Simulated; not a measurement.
# Timings for La2Co2AlC: PBE and r²SCAN

The system is a crystal of composition La2Co2AlC. A run at the r²SCAN level (6 atoms, 8×8×4 k mesh) needed 69 s, on 1 thread of an Arm Neoverse V1.

Cell: 6 atoms, space group P4mm, edges of 3.616, 3.616 and 9.101 Å, angles of 90°, 19.83 Å³ per atom. Single points with forces and stress, computed with an electronic-structure code. Settings: an 8×8×4 k mesh. Each one ran with 1 thread of an Arm Neoverse V1.

| Method | Basis | Gap (eV) | Pressure (GPa) | Largest force (eV/Å) | Wall time | Notes |
| --- | --- | --- | --- | --- | --- | --- |
| PBE+SOC | fully relativistic PAW, 420 eV | none | 0.0 | 0.010 | 11 min | noncollinear spin; also bands on a path, DOS, populations and fields on a grid |
| r²SCAN | PAW, 500 eV | none | −1.4 | 0.390 | 69 s | no spin polarisation |

No cost ratio is given, since the runs differ in settings.

The r²SCAN run was launched with `dft run input.yaml --threads 1 --pin off --max-ram 2560MiB --backend cpu --events-out ev --progress --plain --runs-dir out`.

Times are wall-clock times, each measured once on a shared host, where other jobs can slow it. The program was a development build of December 2026, and later builds may differ in speed. With spin, its times can include a search for a lower state. Results belong to these settings; their convergence is not shown here.
